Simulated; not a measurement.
# How long does B97M-V take for C2H8BBrGaN?

C2H8BBrGaN has 14 atoms, and is taken here with a charge of −1 and with spin multiplicity 2. A run at the B97M-V/cc-pVDZ level (150 basis functions) took 8.0 s, on 2 threads of an AMD EPYC 7R13 (Zen 3).

Neighbour distances include: B–Br 1.91 Å, Ga–N 1.83 Å, Ga–B 2.09 Å, C–N 1.44 Å. Single points, run with an electronic-structure code. Settings: unrestricted. Each one ran with 2 threads of an AMD EPYC 7R13 (Zen 3).
- PBEsol-D3(BJ) (def2-mTZVPP, 193 functions; also forces): 6.5 s; energy −4655.02398 hartree
- B97M-V (cc-pVDZ, 150 functions): 8.0 s; energy −4658.78983 hartree

No ratio is drawn from the two times, since the runs differ in settings.

The B97M-V/cc-pVDZ run was launched with `dft run in.yaml --threads 2 --pin off --events-out ev --progress --plain --max-ram 32768MiB --backend cpu`.

Each time is the wall time of a single run on a host shared with other jobs, which makes it rough. The times of the program are those of a development build of December 2026. Unless noted, its times include a search for a lower state from other starts. The results hold for the settings shown, and need not be converged.
